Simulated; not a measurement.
# Zn24O23F at 2 levels of theory: results, times and hardware

The system is a supercell of composition Zn24O23F. A run at the r²SCAN level (48 atoms, 3×2×2 k mesh) finished in 8.8 min, on 4 threads of an Arm Neoverse V1. Every run below took under ten minutes.

Starting cell: 48 atoms, edges of 7.666, 7.666 and 11.051 Å, angles of 108.7°, 108.7° and 94.5°, 11.90 Å³ per atom. Relaxation of the atoms, run with an electronic-structure code. Further output: populations. Settings: plane waves to 420 eV with PAW; a 2×2×2 k mesh; spin-polarised. PBE took 72 s on 8 threads of an Intel Xeon Platinum 8375C (Ice Lake). Result: no gap.

Another structure of this composition: 48 atoms, edges of 6.499, 9.748 and 10.411 Å, angles of 90°, 90° and 120°, 11.90 Å³ per atom. Single point with forces, stress, populations and field gradients, computed with an electronic-structure code. Settings: plane waves to 500 eV with PAW; a 3×2×2 k mesh; spin-polarised. r²SCAN took 8.8 min on 4 threads of an Arm Neoverse V1. Result: no gap, pressure 0.7 GPa, largest force 0.068 eV/Å.

The r²SCAN run was launched with `dft run input.yaml --threads 4 --pin off --max-ram 10240MiB --backend cpu --events-out ev --progress --plain --runs-dir out`.

Each time is the wall time of a single run on a shared host, where other jobs can slow it. The program was a development build of December 2026, and later builds may differ in speed. With spin, its times can include a search for a lower state. Some runs may not have reached the lowest state. The results hold for the settings shown, and need not be converged.
